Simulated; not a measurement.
# C3H5FOS2: results and run times by method

C3H5FOS2 (SMILES O=S1CSCC1F) has 12 atoms, and is taken here as neutral and with spin multiplicity 1. A run at the CCSD(T)/def2-SVP level (131 basis functions) took 17 s, on 4 threads of an Arm Neoverse V1. Every run below took under a minute.

Neighbour distances include: S–O 1.49 Å, C–S 1.80 to 1.87 Å, C–F 1.36 Å, C–C 1.51 Å. Single points, run with an electronic-structure code. Each run used 4 threads of an Arm Neoverse V1.

| Method | Basis | Energy (hartree) | Correlation energy (hartree) | Wall time | Notes |
| --- | --- | --- | --- | --- | --- |
| MP2 | def2-TZVPP (309 functions) | −1087.30219 | −1.34423 | 7.2 s | 15 frozen orbitals |
| CCSD(T) | def2-SVP (131 functions) | −1086.43215 | −1.13624 | 17 s | 15 frozen orbitals |

No ratio is drawn from the two times, since the runs differ in settings.

Another geometry was used too. Neighbour distances include: S–O 1.45 Å, C–S 1.80 to 1.90 Å, C–F 1.36 Å, C–C 1.51 Å. Single point, run with an electronic-structure code. Settings: def2-SVP (131 functions); no search from other starts. r²SCAN-D4 took 1.8 s on 4 threads of an Arm Neoverse V1. Result: energy −1088.03875 hartree.

The CCSD(T)/def2-SVP run was launched with `dft run input.yaml --threads 4 --pin off --max-ram 7830MiB --events-out events.jsonl --progress --plain --runs-dir runs`.

Times are wall-clock times, each measured once on a host shared with other jobs, which makes it rough. The times of the program are those of a development build of December 2026. Unless noted, its times include a search for a lower state from other starts. Results belong to these settings; their convergence is not shown here.
